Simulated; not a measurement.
# Ca3AsP: results and run times by method

The system is a crystal of composition Ca3AsP. A relaxation of cell and atoms at the r²SCAN level (5 atoms, 5×5×5 k mesh) took 11 s, on 2 threads of an Arm Neoverse V2. Every run below took under a minute.

Starting cell: 5 atoms, space group Pm-3m, edges of 5.334 Å, angles of 90°, 30.35 Å³ per atom. Relaxations of cell and atoms, computed with an electronic-structure code. Settings: a 5×5×5 k mesh; no spin polarisation. Each run used 2 threads of an Arm Neoverse V2.

| Method | Basis | Relaxed volume (Å³/atom) | Gap (eV) | Wall time | Notes |
| --- | --- | --- | --- | --- | --- |
| PBE | PAW, 420 eV | 30.28 | 0.19 | 4.0 s |  |
| revPBE | PAW, 420 eV | 31.07 | 0.23 | 5.2 s |  |
| r²SCAN | PAW, 500 eV | 30.04 | 0.72 | 11 s | also fields on a grid |

No ratio to PBE is drawn for r²SCAN, since the runs differ in settings.

The r²SCAN run was launched with `dft run input.yaml --threads 2 --pin off --max-ram 5632MiB --backend cpu --events-out ev --progress --plain --runs-dir out`.

Each time is the wall time of a single run on a host shared with other jobs, which makes it rough. The times of the program are those of a development build of December 2026. Gaps are read on the k mesh, which can miss the band edges. The results hold for the settings shown, and need not be converged.
